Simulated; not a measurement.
# Timings for B64P63: PBE, HSE06 and more

The system is a supercell of composition B64P63 with a charge of +1 per cell. A run at the HSE06 level (127 atoms, 1×1×1 shifted k mesh) finished in 24 s, on one NVIDIA H100 GPU and 4 threads of an AMD EPYC 7R13 (Zen 3), building on an earlier run.

Cell: 127 atoms, edges of 12.864 Å, angles of 60°, 11.85 Å³ per atom. Single points with forces, run with an electronic-structure code. Settings: no spin polarisation. Each one ran with one NVIDIA H100 GPU and 4 threads of an AMD EPYC 7R13 (Zen 3).

| Method | Basis | k mesh | Gap (eV) | Largest force (eV/Å) | Wall time | Notes |
| --- | --- | --- | --- | --- | --- | --- |
| PBE | PAW (an earlier set), 420 eV | 2×2×2 shifted | 1.03 | 0.216 | 15 s | started from an earlier run; also populations and analysis of states |
| r²SCAN | PAW (an earlier set), 500 eV | 2×2×2 shifted | 1.19 | 0.198 | 5.7 s |  |
| HSE06 | PAW (an earlier set), 420 eV | 1×1×1 shifted | 2.00 | 0.098 | 24 s | started from an earlier run; also populations and analysis of states |

No ratio to PBE is drawn for r²SCAN or HSE06, since the runs differ in settings.

Each time is the wall time of a single run on a shared host, where other jobs can slow it. Other jobs may have used the GPU too. The program was a development build of December 2026, and later builds may differ in speed. Gaps lie between the cell's highest filled and lowest empty level on the k mesh. The results hold for the settings shown, and need not be converged.
